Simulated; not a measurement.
# SiPH2F2: results and run times by method

SiPH2F2 (SMILES F[Si](F)P) has 6 atoms, and is taken here as neutral and with spin multiplicity 2. A run at the CCSD(T)/def2-SVP level (74 basis functions) finished in 26 s, on 1 thread of an AMD EPYC (Zen 3). Every run below took under a minute.

Neighbour distances: Si–P 2.28 Å, Si–F 1.62 Å, P–H 1.43 Å. Single points, run with an electronic-structure code. Settings: unrestricted. Each one ran with 1 thread of an AMD EPYC (Zen 3).
- PBE0 (def2-TZVPD, 184 functions; also forces): 27 s; energy −831.49405 hartree, dipole 2.24 D
- MP2 (def2-TZVPP, 174 functions; 12 frozen orbitals): 17 s; energy −830.67444 hartree, correlation energy −0.74872 hartree
- CCSD(T) (def2-SVP, 74 functions; 12 frozen orbitals): 26 s; energy −830.04057 hartree, correlation energy −0.60879 hartree

No ratio to PBE0/def2-TZVPD is drawn for MP2/def2-TZVPP or CCSD(T)/def2-SVP, since the runs differ in settings.

Another geometry was used too. Neighbour distances: Si–P 2.25 Å, Si–F 1.61 Å, P–H 1.39 Å. Single point, computed with an electronic-structure code. Settings: def2-SVP (74 functions); unrestricted; no search from other starts. r²SCAN-D4 took 7.2 s on 1 thread of an AMD EPYC (Zen 3). Result: energy −831.31173 hartree.

The CCSD(T)/def2-SVP run was launched with `dft run input.yaml --threads 1 --pin off --max-ram 2610MiB --events-out events.jsonl --progress --plain --runs-dir runs`.

Times are wall-clock times, each measured once on a host shared with other jobs, which makes it rough. The times of the program are those of a development build of December 2026. Unless noted, its times include a search for a lower state from other starts. Results belong to these settings; their convergence is not shown here.
